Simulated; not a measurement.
# How long does CCSD(T) take for MgSi2?

MgSi2 has 3 atoms, and is taken here as neutral and with spin multiplicity 5, which need not be its ground state. A run at the CCSD(T)/def2-TZVPP level (116 basis functions) finished in 18 s, on 2 threads of an Arm Neoverse V2, building on an earlier run. Every run below took under a minute.

Neighbour distances: Si–Si 2.29 Å, Mg–Si 2.80 Å. Single points, computed with an electronic-structure code. Settings: unrestricted; no search from other starts; started from an earlier run. Hardware for each run: 2 threads of an Arm Neoverse V2.

| Method | Basis | Energy (hartree) | Correlation energy (hartree) | Wall time | Notes |
| --- | --- | --- | --- | --- | --- |
| PBE-D4 | def2-TZVP (106 functions) | −778.52160 | – | 2.4 s |  |
| r²SCAN-D4 | def2-TZVP (106 functions) | −778.84771 | – | 16 s |  |
| B3LYP-D4 | def2-TZVP (106 functions) | −778.98450 | – | 4.1 s |  |
| HSE06-D4 | def2-TZVP (106 functions) | −778.56742 | – | 4.2 s |  |
| ωB97M-V | def2-TZVP (106 functions) | −778.86735 | – | 18 s |  |
| MP2 | def2-TZVP (106 functions) | −777.71456 | −0.35199 | 1.6 s | 11 frozen orbitals |
| RPA@PBE | def2-TZVP (106 functions) | −777.95601 | −0.62401 | 2.2 s | 11 frozen orbitals |
| CCSD(T) | def2-TZVPP (116 functions) | −777.76890 | −0.40629 | 18 s | 11 frozen orbitals |

No ratio to PBE-D4/def2-TZVP is drawn for the higher levels, because of different settings or a start from an earlier run.

The CCSD(T)/def2-TZVPP run was launched with `dft run in.yaml --threads 2 --pin off --events-out ev --progress --plain --max-ram 4352MiB`.

Each time is the wall time of a single run on a shared host, where other jobs can slow it. The times of the program are those of a development build of December 2026. Results belong to these settings; their convergence is not shown here.
